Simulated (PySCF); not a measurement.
# C7H10N2 at 2 levels of theory: results, times and hardware

C7H10N2 (SMILES C#CCN1CC(C)C=N1) has 19 atoms, and is taken here as neutral and with spin multiplicity 1. An NMR calculation at the PBE0/pcSseg-1 level (203 basis functions) took 26 s in PySCF, on 1 thread of an Arm Neoverse V2.

Neighbour distances: N–N 1.36 Å, C–N 1.28 to 1.46 Å, C–C 1.21 to 1.53 Å, C–H 1.07 to 1.11 Å. NMR calculations, computed with PySCF 2.14.0 (with in-house routines). Settings: pcSseg-1 (203 functions); density fitting. Each run used 1 thread of an Arm Neoverse V2.

| Method | Mean C shielding (ppm) | Mean H shielding (ppm) | HOMO–LUMO gap (eV) | Wall time | Notes |
| --- | --- | --- | --- | --- | --- |
| KT3 | 119.0 | 28.53 | 4.12 | 37 s |  |
| PBE0 | 116.1 | 28.42 | 6.20 | 26 s | continuum solvent, cyclohexane |

No cost ratio is given, since the runs differ in settings.

Each time is the wall time of a single run on a host shared with other jobs, which makes it rough. The results hold for the settings shown, and need not be converged.
